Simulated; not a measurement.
# Timings for BSiH7O4: PBE and PBE0

BSiH7O4 has 13 atoms, and is taken here as neutral and with spin multiplicity 1. A geometry optimisation at the PBE0/def2-SVP level (123 basis functions) finished in 34 s, on 4 threads of an Arm Neoverse V2.

Neighbour distances at the start: Si–O 1.68 Å, B–O 1.37 to 1.39 Å, Si–H 1.49 Å, O–H 0.96 to 0.98 Å. No bond of normal length joins BSiH5O3 and H2O, which come within 2.21 Å. Geometry optimisation, computed with an electronic-structure code. Settings: def2-SVP (123 functions). PBE0 took 34 s on 4 threads of an Arm Neoverse V2. Result: energy −618.81664 hartree, dipole 2.29 D.

Neighbour distances at the start: Si–O 1.73 Å, B–O 1.40 to 1.44 Å, Si–H 1.45 to 1.46 Å, O–H 1.01 to 1.04 Å. No bond of normal length joins BSiH5O3 and H2O, which come within 1.70 Å. Geometry optimisation, computed with an electronic-structure code. Settings: STO-3G (41 functions); unrestricted. PBE-D4 took 63 s on 1 thread of an Arm Neoverse V2. Result: energy −611.19052 hartree, dipole 4.87 D.

The PBE0/def2-SVP run was launched with `dft run input.yaml --threads 4 --pin off --max-ram 5120MiB --backend cpu --events-out ev --progress --plain --runs-dir out`.

Times are wall-clock times, each measured once on a shared host, where other jobs can slow it. The times of the program are those of a development build of December 2026. Unless noted, its times include a search for a lower state from other starts. Results belong to these settings; their convergence is not shown here.
